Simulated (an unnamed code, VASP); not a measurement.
# The cost of calculations on GaAl7O12

The system is a periodic cell of composition GaAl7O12. A run at the HSE06 level (120 atoms, 1×1×1 shifted k mesh) took 64 s in the unnamed code, on one NVIDIA H100 GPU and 4 threads of an AMD EPYC 7R13 (Zen 3).

Cell: 120 atoms, space group P1, edges of 11.874, 8.804 and 11.315 Å, angles of 90°, 104° and 90°, 9.56 Å³ per atom. Single point with forces, populations, fields on a grid and analysis of states, run with the unnamed code. Settings: plane waves to 420 eV with PAW; a 1×1×1 shifted k mesh; no spin polarisation; symmetry off. HSE06 took 64 s on one NVIDIA H100 GPU and 4 threads of an AMD EPYC 7R13 (Zen 3). Result: gap 6.75 eV, largest force 0.198 eV/Å.

The cell is the same as above. Single point with forces and stress, computed with VASP 6.6.1. Settings: plane waves to 520 eV with PAW (Al, Ga_d, O); a 1×1×1 shifted k mesh; no spin polarisation; symmetry off; PBEsol on one NVIDIA H100 GPU and 1 MPI rank on an AMD EPYC 7R13 (Zen 3). Result: gap 4.79 eV, pressure 0.2 GPa, largest force 0.037 eV/Å.

The HSE06 run was launched with `dft run in.yaml --threads 4 --pin off --max-ram 61750MiB --runs-dir r --events-out ev --progress --plain --backend cuda --devices 0, --max-vram 37GiB`.

Times are wall-clock times, each measured once on a host shared with other jobs, which makes it rough. Other jobs may have used the GPU too. The unnamed code was a development build of December 2026, and later builds may differ in speed. Gaps are read on the k mesh, which can miss the band edges. The 1×1×1 mesh is coarse, and a denser one would cost more. Results belong to these settings; their convergence is not shown here.
